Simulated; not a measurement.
# C10H23ClSi at 8 levels of theory: results, times and hardware

C10H23ClSi (SMILES CCCCCCCC[Si](C)(C)Cl) has 35 atoms, and is taken here as neutral and with spin multiplicity 1. A run at the RPA@PBE/def2-SVP level (291 basis functions) finished in 18 s, on 4 threads of an Arm Neoverse V1, building on an earlier run. Every run below took under a minute.

Neighbour distances: Si–Cl 2.11 Å, Si–C 1.88 to 1.89 Å, C–C 1.53 to 1.54 Å, C–H 1.11 Å. Single points, computed with an electronic-structure code. Hardware for each run: 4 threads of an Arm Neoverse V1.

| Method | Basis | Energy (hartree) | Correlation energy (hartree) | HOMO–LUMO gap (eV) | Dipole (D) | Wall time | Notes |
| --- | --- | --- | --- | --- | --- | --- | --- |
| PBE-D4 | def2-SVP (291 functions) | −1143.30377 | – | 7.15 | – | 6.0 s | no search from other starts; started from an earlier run |
| r²SCAN-D4 | def2-TZVP (522 functions) | −1144.57205 | – | 7.63 | – | 23 s | no search from other starts; started from an earlier run |
| HF | STO-3G (91 functions) | −1127.80972 | – | 18.83 | – | 0.90 s | no search from other starts |
| HSE06-D3(BJ) | 6-31G (162 functions) | −1143.74792 | – | – | 3.26 | 9.0 s | also forces |
| PBE0-D4 | def2-SVP (291 functions) | −1143.46141 | – | 9.32 | – | 13 s | no search from other starts; started from an earlier run |
| PBE-QIDH | 6-31G (162 functions) | −1143.12078 | – | – | – | 41 s | 20 frozen orbitals; also forces |
| MP2 | def2-SVP (291 functions) | −1141.76361 | −1.67761 | – | – | 14 s | 20 frozen orbitals; no search from other starts; started from an earlier run |
| RPA@PBE | def2-SVP (291 functions) | −1142.81911 | −2.81834 | – | – | 18 s | 20 frozen orbitals; no search from other starts; started from an earlier run |

No ratio to PBE-D4/def2-SVP is drawn for the higher levels, because of different settings or a start from an earlier run.

The RPA@PBE/def2-SVP run was launched with `dft run in.yaml --threads 4 --pin off --events-out ev --progress --plain --max-ram 6963MiB`.

Each time is the wall time of a single run on a host shared with other jobs, which makes it rough. The times of the program are those of a development build of December 2026. Unless noted, its times include a search for a lower state from other starts. The results hold for the settings shown, and need not be converged.
